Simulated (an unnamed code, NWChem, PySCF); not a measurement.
# The cost of calculations on C2H7BFN

C2H7BFN (SMILES CN(C)BF) has 12 atoms, and is taken here as neutral and with spin multiplicity 1. A run at the CCSD(T)/def2-TZVPP level (253 basis functions) needed 49 s in the unnamed code, on 4 threads of an Intel Xeon 6975P-C (Granite Rapids).

Neighbour distances include: B–F 1.34 Å, C–N 1.44 Å, B–N 1.39 Å, C–H 1.09 to 1.10 Å. Single points, computed with the unnamed code.

| Method | Basis | Energy (hartree) | Correlation energy (hartree) | HOMO–LUMO gap (eV) | Dipole (D) | Wall time | Hardware | Notes |
| --- | --- | --- | --- | --- | --- | --- | --- | --- |
| BLYP-D4 | def2-TZVPP (253 functions) | −259.99494 | – | 5.86 | – | 1.2 s | 4 threads, Intel Xeon 6975P-C (Granite Rapids) |  |
| revPBE-D4 | def2-TZVPP (253 functions) | −260.00205 | – | 5.92 | – | 1.2 s | 4 threads, Intel Xeon 6975P-C (Granite Rapids) |  |
| B97M-V | def2-TZVPP (253 functions) | −260.03222 | – | 6.49 | – | 3.8 s | 4 threads, Intel Xeon 6975P-C (Granite Rapids) |  |
| r²SCAN-D4 | def2-TZVPP (253 functions) | −259.92662 | – | 6.51 | 2.36 | 2.3 s | 4 threads, Intel Xeon 6975P-C (Granite Rapids) | also forces |
| HF | 3-21G (59 functions) | −257.07355 | – | 15.74 | – | 0.72 s | 1 thread, Arm Neoverse V2 |  |
| BHLYP-D4 | def2-TZVPP (253 functions) | −259.94574 | – | 10.17 | – | 1.5 s | 4 threads, Intel Xeon 6975P-C (Granite Rapids) |  |
| HSE06-D4 | def2-TZVPP (253 functions) | −259.76276 | – | 7.34 | – | 1.7 s | 4 threads, Intel Xeon 6975P-C (Granite Rapids) |  |
| PBE0-D4 | def2-TZVPP (253 functions) | −259.77703 | – | 8.11 | – | 1.5 s | 4 threads, Intel Xeon 6975P-C (Granite Rapids) |  |
| B2PLYP | def2-TZVPP (253 functions) | −259.86874 | – | – | – | 3.1 s | 4 threads, Intel Xeon 6975P-C (Granite Rapids) | 5 frozen orbitals |
| MP2 | def2-QZVPP (495 functions) | −259.57462 | −0.97873 | – | – | 15 s | 4 threads, Intel Xeon 6975P-C (Granite Rapids) | 5 frozen orbitals |
| RPA@PBE | def2-TZVPP (253 functions) | −260.01059 | −1.48004 | – | – | 3.5 s | 4 threads, Intel Xeon 6975P-C (Granite Rapids) | 5 frozen orbitals |
| CCSD(T) | def2-TZVPP (253 functions) | −259.56695 | −0.98329 | – | – | 49 s | 4 threads, Intel Xeon 6975P-C (Granite Rapids) | 5 frozen orbitals |

With matching settings and hardware, B2PLYP/def2-TZVPP took about 2.4 times as long as BLYP-D4/def2-TZVPP, RPA@PBE/def2-TZVPP about 2.8 times and CCSD(T)/def2-TZVPP about 39 times. No ratio to BLYP-D4/def2-TZVPP is drawn for r²SCAN-D4/def2-TZVPP or MP2/def2-QZVPP, since the runs differ in settings.

The geometry is the same as above. Single points, computed with PySCF 2.14.0.

| Method | Basis | Energy (hartree) | HOMO–LUMO gap (eV) | Dipole (D) | Hardware | Notes |
| --- | --- | --- | --- | --- | --- | --- |
| SVWN5 | 6-31G (59 functions) | −257.76508 | 6.10 | 2.70 | 1 thread, Intel Xeon at 2.7 GHz | also forces |
| r²SCAN | STO-3G (32 functions) | −256.43081 | 7.61 | 1.73 | 1 thread, Intel Xeon at 2.7 GHz | also forces |
| HF | def2-SVP (105 functions) | −258.28247 | 15.19 | 2.40 | 1 thread, Intel Xeon at 2.7 GHz | also forces |
| PBE0 | def2-SVP (105 functions) | −259.47399 | 8.42 | 2.41 | 1 thread, Intel Xeon at 2.7 GHz | also forces |
| G₀W₀@SVWN5 | def2-SVP (105 functions) | – | 12.29 | – | 1 thread, Arm Neoverse V1 |  |

The GW gap is that between quasiparticle levels.

The geometry is the same as above. Single points with forces, computed with NWChem 7.3.0. Hardware for each run: 1 thread of an AMD EPYC 9R14 (Zen 4).

| Method | Basis | Energy (hartree) | HOMO–LUMO gap (eV) | Dipole (D) |
| --- | --- | --- | --- | --- |
| SVWN5 | 6-31G (59 functions) | −257.76508 | 6.10 | 2.70 |
| r²SCAN | STO-3G (32 functions) | −256.43081 | 7.61 | 1.73 |
| HF | def2-SVP (105 functions) | −258.28247 | 15.19 | 2.40 |
| PBE0 | def2-SVP (105 functions) | −259.47400 | 8.42 | 2.41 |

No ratio to SVWN5/6-31G is drawn for r²SCAN/STO-3G or PBE0/def2-SVP, since the runs differ in settings.

The CCSD(T)/def2-TZVPP run was launched with `dft run in.yaml --threads 4 --pin off --events-out ev --progress --plain --max-ram 10444MiB`.

Times are wall-clock times, each measured once on a host shared with other jobs, which makes it rough. The times of the unnamed code are those of a development build of December 2026. Unless noted, its times include a search for a lower state from other starts. The results hold for the settings shown, and need not be converged.
